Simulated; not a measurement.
# Timings for SiNH2S: PBE, CCSD(T) and more

SiNH2S has 5 atoms, and is taken here as neutral and with spin multiplicity 2. A run at the CCSD(T)/def2-TZVPP level (143 basis functions) took 27 s, on 2 threads of an Arm Neoverse V1.

Neighbour distances: Si–S 2.10 Å, Si–N 1.64 Å, S–H 1.35 Å, Si–H 1.48 Å. Single points, computed with an electronic-structure code. Settings: def2-TZVPP (143 functions); unrestricted. Hardware for each run: 2 threads of an Arm Neoverse V1.
- PBE-D4: 7.5 s; energy −743.22985 hartree
- r²SCAN-D4: 17 s; energy −743.52802 hartree
- B3LYP-D4: 12 s; energy −743.65314 hartree
- PBE0-D4: 12 s; energy −743.28389 hartree
- ωB97M-V: 33 s; energy −743.54439 hartree
- CCSD(T) (11 frozen orbitals): 27 s; energy −742.57957 hartree, correlation energy −0.51343 hartree

No ratio to PBE-D4 is drawn for the higher levels, because of different settings or searches for a lower state. ⟨S²⟩ of the unrestricted determinant reaches 0.99, against 0.75 for a pure spin state.

The CCSD(T) run was launched with `dft run in.yaml --threads 2 --pin off --events-out ev --progress --plain --max-ram 4352MiB`.

Each time is the wall time of a single run on a host shared with other jobs, which makes it rough. The program was a development build of December 2026, and later builds may differ in speed. Unless noted, its times include a search for a lower state from other starts. The results hold for the settings shown, and need not be converged.
